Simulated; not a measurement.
CH2FGaS: results and run times by method

CH2FGaS (SMILES [F][Ga+][CH-]S) has 6 atoms, and is taken here as neutral and with spin multiplicity 1. A run at the r²SCAN-D4/def2-SVP level (88 basis functions) took 1.6 s, on 2 threads of an Arm Neoverse V1. Every run below took under ten seconds.

Neighbour distances include: Ga–F 1.81 Å, Ga–C 2.25 Å, C–S 1.68 Å, S–H 1.34 Å. Single points, computed with an electronic-structure code. Each run used 2 threads of an Arm Neoverse V1.

Method     Basis                    Energy (hartree)  Wall time  Notes
r²SCAN-D4  def2-SVP (88 functions)  −2461.57652       1.6 s      no search from other starts
HF         STO-3G (39 functions)    −2430.48716       0.72 s

No cost ratio is given, since the runs differ in settings.

The r²SCAN-D4/def2-SVP run was launched with:
    dft run input.yaml --threads 2 --pin off --max-ram 4350MiB --events-out events.jsonl --progress --plain --runs-dir runs

Times are wall-clock times, each measured once on a shared host, where other jobs can slow it. The times of the program are those of a development build of December 2026. Unless noted, its times include a search for a lower state from other starts. The results hold for the settings shown, and need not be converged.
